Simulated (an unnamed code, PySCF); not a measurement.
# C4H4BrN: results and run times by method

C4H4BrN (SMILES N#CC1CC1Br) has 10 atoms, and is taken here as neutral and with spin multiplicity 1. A run at the CCSD(T)/def2-SVP level (122 basis functions) finished in 23 s in the unnamed code, on 2 threads of an Intel Xeon at 2.7 GHz.

Neighbour distances: C–Br 1.90 Å, C–N 1.16 Å, C–C 1.44 to 1.52 Å, C–H 1.09 to 1.10 Å. Single points, computed with the unnamed code. Hardware for each run: 2 threads of an Intel Xeon at 2.7 GHz.
- MP2 (def2-TZVPP, 259 functions; 14 frozen orbitals): 12 s; energy −2781.80062 hartree, correlation energy −1.10661 hartree
- CCSD(T) (def2-SVP, 122 functions; 14 frozen orbitals): 23 s; energy −2781.12353 hartree, correlation energy −0.97946 hartree

No ratio is drawn from the two times, since the runs differ in settings.

Another geometry was used too. Neighbour distances: C–Br 1.93 Å, C–N 1.14 Å, C–C 1.42 to 1.51 Å, C–H 1.08 to 1.09 Å. TDDFT calculation with polarisability, computed with PySCF 2.14.0 (with in-house routines). Settings: def2-SVPD (173 functions); density fitting; CAM-B3LYP (4 singlets; Tamm–Dancoff). Result: lowest singlet excitation 5.94 eV, HOMO–LUMO gap 9.83 eV.

Neighbour distances: C–Br 1.93 Å, C–N 1.14 Å, C–C 1.42 to 1.51 Å, C–H 1.08 to 1.09 Å. Single point, computed with the unnamed code. Settings: def2-SVP (122 functions); no search from other starts. r²SCAN-D4 took 2.6 s on 2 threads of an Intel Xeon at 2.7 GHz. Result: energy −2783.08622 hartree.

The CCSD(T)/def2-SVP run was launched with `dft run input.yaml --threads 2 --pin off --max-ram 4350MiB --events-out events.jsonl --progress --plain --runs-dir runs`.

Times are wall-clock times, each measured once on a host shared with other jobs, which makes it rough. The unnamed code was a development build of December 2026, and later builds may differ in speed. Unless noted, its times include a search for a lower state from other starts. Results belong to these settings; their convergence is not shown here.
